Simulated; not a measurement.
# What PBE and PBE0 cost for InH3OCl2

InH3OCl2 has 7 atoms, and is taken here as neutral and with spin multiplicity 1. A geometry optimisation at the PBE0-D4/def2-SVP level (91 basis functions) took 33 s, on 2 threads of an Intel Xeon Platinum 8488C (Sapphire Rapids). Every run below took under a minute.

Neighbour distances at the start: In–Cl 2.33 to 2.34 Å, In–H 1.76 Å, O–H 0.97 to 0.99 Å. No bond of normal length joins InHCl2 and H2O, which come within 1.87 Å. Geometry optimisation, computed with an electronic-structure code. Settings: def2-SVP (91 functions); core potential. PBE0-D4 took 33 s on 2 threads of an Intel Xeon Platinum 8488C (Sapphire Rapids). Result: energy −1186.94531 hartree, dipole 4.92 D.

Neighbour distances at the start: In–Cl 2.36 Å, In–H 1.76 Å, O–H 0.98 to 0.99 Å. No bond of normal length joins InHCl2 and H2O, which come within 1.87 Å. Geometry optimisation, computed with an electronic-structure code. Settings: def2-SVP (91 functions); core potential. PBE-D4 took 27 s on 2 threads of an Arm Neoverse V1. Result: energy −1186.86375 hartree, dipole 4.49 D.

The PBE0-D4 run was launched with `dft run input.yaml --threads 2 --pin off --max-ram 3072MiB --backend cpu --events-out ev --progress --plain --runs-dir out`.

Each time is the wall time of a single run on a host shared with other jobs, which makes it rough. The program was a development build of December 2026, and later builds may differ in speed. Unless noted, its times include a search for a lower state from other starts. The results hold for the settings shown, and need not be converged.
